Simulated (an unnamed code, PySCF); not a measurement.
# The cost of calculations on C4H10O2

C4H10O2 (SMILES CCOCOC) has 16 atoms, and is taken here as neutral and with spin multiplicity 1.

Neighbour distances: C–O 1.39 to 1.42 Å, C–C 1.53 Å, C–H 1.09 to 1.10 Å. Single points, computed with the unnamed code. Each run used 2 threads of an Intel Xeon Platinum 8488C (Sapphire Rapids).

| Method | Basis | Energy (hartree) | HOMO–LUMO gap (eV) | Wall time | Notes |
| --- | --- | --- | --- | --- | --- |
| r²SCAN-D4 | def2-SVP (134 functions) | −308.45897 | 8.15 | 2.6 s | no search from other starts |
| HF | STO-3G (40 functions) | −303.13173 | – | 0.24 s |  |

No ratio is drawn from the two times, since the runs differ in settings.

Neighbour distances: C–O 1.39 to 1.42 Å, C–C 1.53 Å, C–H 1.09 to 1.10 Å. NMR calculation, computed with PySCF 2.14.0 (with in-house routines). Settings: pcSseg-1 (152 functions); density fitting; PBE0. Result: mean C shielding 123.5 ppm, mean H shielding 28.50 ppm, HOMO–LUMO gap 9.36 eV.

The r²SCAN-D4/def2-SVP run was launched with `dft run input.yaml --threads 2 --pin off --max-ram 5220MiB --events-out events.jsonl --progress --plain --runs-dir runs`.

Each time is the wall time of a single run on a host shared with other jobs, which makes it rough. The unnamed code was a development build of December 2026, and later builds may differ in speed. Unless noted, its times include a search for a lower state from other starts. The results hold for the settings shown, and need not be converged.
